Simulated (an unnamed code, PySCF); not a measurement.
C4H11B at 13 levels of theory: results, times and hardware

C4H11B (SMILES BC(C)(C)C) has 16 atoms, and is taken here as neutral and with spin multiplicity 1. A run at the CCSD(T)/def2-TZVPP level (309 basis functions) needed 18 min in the unnamed code, on 4 threads of an Arm Neoverse V1.

Neighbour distances: C–C 1.52 to 1.55 Å, B–C 1.56 Å, C–H 1.09 to 1.10 Å, B–H 1.20 Å. Single points, computed with the unnamed code. Each run used 4 threads of an Arm Neoverse V1.

Method      Basis                       Energy (hartree)  Correlation energy (hartree)  HOMO–LUMO gap (eV)  Dipole (D)  Wall time  Notes
LDA         def2-TZVPP (309 functions)  −182.11309        –                             4.43                –           1.7 s
BLYP-D4     def2-TZVPP (309 functions)  −183.84074        –                             4.71                –           3.1 s
B97M-V      def2-TZVPP (309 functions)  −183.95586        –                             5.30                –           13 s
r²SCAN-D4   def2-TZVPP (309 functions)  −183.81807        –                             5.30                0.71        6.5 s      also forces
HSE06-D4    def2-TZVPP (309 functions)  −183.69514        –                             6.18                –           4.1 s
PBE0-D4     def2-TZVPP (309 functions)  −183.70860        –                             6.97                –           3.8 s
r²SCAN0-D4  def2-TZVPP (309 functions)  −183.80896        –                             7.37                –           6.5 s
PBE-QIDH    def2-TZVPP (309 functions)  −183.67824        –                             –                   –           8.0 s      5 frozen orbitals
MP2         def2-QZVPP (615 functions)  −183.48010        −0.86674                      –                   –           43 s       5 frozen orbitals
RPA@PBE     def2-TZVPP (309 functions)  −183.97211        −1.41356                      –                   –           8.0 s      5 frozen orbitals
CCSD(T)     def2-TZVPP (309 functions)  −183.51512        −0.91064                      –                   –           18 min     5 frozen orbitals

On like hardware and at like settings, PBE-QIDH/def2-TZVPP took about 4.7 times as long as LDA/def2-TZVPP, RPA@PBE/def2-TZVPP about 4.7 times and CCSD(T)/def2-TZVPP about 620 times. No ratio to LDA/def2-TZVPP is drawn for r²SCAN-D4/def2-TZVPP or MP2/def2-QZVPP, since the runs differ in settings.

Another geometry was used too. Neighbour distances: C–C 1.53 to 1.55 Å, B–C 1.58 Å, C–H 1.09 Å, B–H 1.17 Å. NMR calculations, run with PySCF 2.14.0 (with in-house routines). Settings: density fitting. Each run used 1 thread of an AMD EPYC.

Method  Basis                         Mean C shielding (ppm)  Mean H shielding (ppm)  HOMO–LUMO gap (eV)  Notes
B97-D   6-31++G** (156 functions)     165.3                   29.75                   4.75                also field gradients, a triplet excitation and fields on a grid
WP04    ANO-RCC-VDZP (125 functions)  152.1                   30.04                   6.42

The CCSD(T)/def2-TZVPP run was launched with:
    dft run in.yaml --threads 4 --pin off --events-out ev --progress --plain --max-ram 10444MiB

Times are wall-clock times, each measured once on a host shared with other jobs, which makes it rough. The unnamed code was a development build of December 2026, and later builds may differ in speed. Unless noted, its times include a search for a lower state from other starts. The results hold for the settings shown, and need not be converged.
